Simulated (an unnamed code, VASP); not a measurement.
# Timings for Ti5Sn5O20: HSE06

The system is an interface cell of composition Ti5Sn5O20. A run at the HSE06 level (30 atoms, 4×4×1 k mesh) needed 2.1 min in the unnamed code, on 7 threads of an Arm Neoverse V2.

Cell: 30 atoms, edges of 4.591, 4.591 and 15.649 Å, angles of 90°. Single point with forces, populations and analysis of states, run with the unnamed code. Settings: plane waves to 420 eV with PAW; a 4×4×1 k mesh; no spin polarisation. HSE06 took 2.1 min on 7 threads of an Arm Neoverse V2. Result: gap 3.49 eV, largest force 0.160 eV/Å.

The cell is the same as above. Single point with forces and stress, run with VASP 6.6.1. Settings: plane waves to 520 eV with PAW (O, Sn_d, Ti_sv); a 5×5×1 k mesh; no spin polarisation. Result: gap 1.82 eV, largest force 0.027 eV/Å.

Each time is the wall time of a single run on a shared host, where other jobs can slow it. The unnamed code was a development build of December 2026, and later builds may differ in speed. Gaps lie between the cell's highest filled and lowest empty level on the k mesh. The results hold for the settings shown, and need not be converged.
